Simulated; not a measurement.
# CH5Al2F: results and run times by method

CH5Al2F has 9 atoms, and is taken here as neutral and with spin multiplicity 1. A run at the CCSD(T)/def2-SVP level (89 basis functions) needed 5.1 s, on 1 thread of an Arm Neoverse V1. Every run below took under a minute.

Neighbour distances include: Al–Al 2.75 Å, Al–F 1.77 to 2.03 Å, Al–C 1.91 to 2.02 Å, Al–H 1.58 to 1.59 Å. Single points, run with an electronic-structure code. Hardware for each run: 1 thread of an Arm Neoverse V1.
- PBE0 (def2-TZVPD, 208 functions; also forces): 12 s; energy −625.58062 hartree, HOMO–LUMO gap 5.69 eV, dipole 3.33 D
- MP2 (def2-TZVPP, 216 functions; 12 frozen orbitals): 6.0 s; energy −624.79396 hartree, correlation energy −0.59346 hartree
- CCSD(T) (def2-SVP, 89 functions; 12 frozen orbitals): 5.1 s; energy −624.37737 hartree, correlation energy −0.51422 hartree

No ratio to PBE0/def2-TZVPD is drawn for MP2/def2-TZVPP or CCSD(T)/def2-SVP, since the runs differ in settings.

Another geometry was used too. Neighbour distances include: Al–Al 2.71 Å, Al–F 1.72 to 2.09 Å, Al–C 1.97 to 2.06 Å, Al–H 1.53 to 1.56 Å. Single point, run with an electronic-structure code. Settings: def2-SVP (89 functions); no search from other starts. r²SCAN-D4 took 3.0 s on 1 thread of an Arm Neoverse V1. Result: energy −625.49479 hartree.

The CCSD(T)/def2-SVP run was launched with `dft run input.yaml --threads 1 --pin off --max-ram 2610MiB --events-out events.jsonl --progress --plain --runs-dir runs`.

Times are wall-clock times, each measured once on a shared host, where other jobs can slow it. The program was a development build of December 2026, and later builds may differ in speed. Unless noted, its times include a search for a lower state from other starts. Results belong to these settings; their convergence is not shown here.
